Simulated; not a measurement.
# The cost of calculations on CH3FSeSi

CH3FSeSi (SMILES C[Se]#[Si]F) has 7 atoms, and is taken here as neutral and with spin multiplicity 1. A run at the r²SCAN-D4/def2-SVP level (93 basis functions) took 1.9 s, on 2 threads of an Arm Neoverse V1.

Neighbour distances: Si–Se 2.29 Å, C–Se 1.96 Å, Si–F 1.63 Å, C–H 1.09 Å. Single points, run with an electronic-structure code. Each one ran with 2 threads of an Arm Neoverse V1.

| Method | Basis | Energy (hartree) | Wall time | Notes |
| --- | --- | --- | --- | --- |
| r²SCAN-D4 | def2-SVP (93 functions) | −2830.25721 | 1.9 s | no search from other starts |
| HF | STO-3G (40 functions) | −2796.37288 | 0.29 s |  |

No cost ratio is given, since the runs differ in settings.

The r²SCAN-D4/def2-SVP run was launched with `dft run input.yaml --threads 2 --pin off --max-ram 4350MiB --events-out events.jsonl --progress --plain --runs-dir runs`.

Each time is the wall time of a single run on a host shared with other jobs, which makes it rough. The times of the program are those of a development build of December 2026. Unless noted, its times include a search for a lower state from other starts. The results hold for the settings shown, and need not be converged.
